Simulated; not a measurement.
# What HF and r²SCAN cost for C4H3ClF4

C4H3ClF4 (SMILES FCC(Cl)C(F)=C(F)F) has 12 atoms, and is taken here as neutral and with spin multiplicity 1. A run at the r²SCAN-D4/def2-SVP level (145 basis functions) needed 2.1 s, on 4 threads of an Arm Neoverse V1. Every run below took under ten seconds.

Neighbour distances: C–Cl 1.80 Å, C–F 1.32 to 1.37 Å, C–C 1.33 to 1.53 Å, C–H 1.09 Å. Single points, run with an electronic-structure code. Hardware for each run: 4 threads of an Arm Neoverse V1.

| Method | Basis | Energy (hartree) | Wall time | Notes |
| --- | --- | --- | --- | --- |
| r²SCAN-D4 | def2-SVP (145 functions) | −1012.90018 | 2.1 s | no search from other starts |
| HF | STO-3G (52 functions) | −998.05408 | 0.22 s |  |

No cost ratio is given, since the runs differ in settings.

The r²SCAN-D4/def2-SVP run was launched with `dft run input.yaml --threads 4 --pin off --max-ram 7830MiB --events-out events.jsonl --progress --plain --runs-dir runs`.

Times are wall-clock times, each measured once on a shared host, where other jobs can slow it. The program was a development build of December 2026, and later builds may differ in speed. Unless noted, its times include a search for a lower state from other starts. The results hold for the settings shown, and need not be converged.
